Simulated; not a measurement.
# The cost of calculations on C2H8AlFO

C2H8AlFO (SMILES [CH3][Al-]([CH3])([OH2+])[F]) has 13 atoms, and is taken here as neutral and with spin multiplicity 1. A run at the CCSD(T)/def2-TZVPP level (278 basis functions) needed 4.1 min, on 4 threads of an Arm Neoverse V1.

Neighbour distances include: Al–F 1.69 Å, Al–O 2.02 Å, Al–C 1.95 to 1.96 Å, O–H 0.96 to 0.97 Å. Single points, run with an electronic-structure code. Each one ran with 4 threads of an Arm Neoverse V1.

| Method | Basis | Energy (hartree) | Correlation energy (hartree) | HOMO–LUMO gap (eV) | Dipole (D) | Wall time | Notes |
| --- | --- | --- | --- | --- | --- | --- | --- |
| LDA | def2-TZVPP (278 functions) | −495.75554 | – | 4.74 | – | 1.4 s |  |
| BLYP-D4 | def2-TZVPP (278 functions) | −498.71423 | – | 4.54 | – | 2.2 s |  |
| B97M-V | def2-TZVPP (278 functions) | −498.65516 | – | 5.31 | – | 9.5 s |  |
| r²SCAN-D4 | def2-TZVPP (278 functions) | −498.61781 | – | 5.69 | 3.93 | 5.5 s | also forces |
| HSE06-D4 | def2-TZVPP (278 functions) | −498.36313 | – | 6.15 | – | 3.6 s |  |
| PBE0-D4 | def2-TZVPP (278 functions) | −498.38266 | – | 6.92 | – | 3.3 s |  |
| r²SCANh-D4 | def2-TZVPP (278 functions) | −498.60366 | – | 6.44 | – | 5.5 s |  |
| PBE-QIDH | def2-TZVPP (278 functions) | −498.26252 | – | – | – | 6.5 s | 9 frozen orbitals |
| MP2 | def2-QZVPP (538 functions) | −497.90732 | −1.03058 | – | – | 27 s | 9 frozen orbitals |
| RPA@PBE | def2-TZVPP (278 functions) | −498.34419 | −1.54062 | – | – | 6.0 s | 9 frozen orbitals |
| CCSD(T) | def2-TZVPP (278 functions) | −497.88420 | −1.02729 | – | – | 4.1 min | 9 frozen orbitals |

On like hardware and at like settings, PBE-QIDH/def2-TZVPP took about 4.8 times as long as LDA/def2-TZVPP, RPA@PBE/def2-TZVPP about 4.5 times and CCSD(T)/def2-TZVPP about 180 times. No ratio to LDA/def2-TZVPP is drawn for r²SCAN-D4/def2-TZVPP or MP2/def2-QZVPP, since the runs differ in settings.

The CCSD(T)/def2-TZVPP run was launched with `dft run in.yaml --threads 4 --pin off --events-out ev --progress --plain --max-ram 10444MiB`.

Each time is the wall time of a single run on a shared host, where other jobs can slow it. The times of the program are those of a development build of December 2026. Unless noted, its times include a search for a lower state from other starts. Results belong to these settings; their convergence is not shown here.
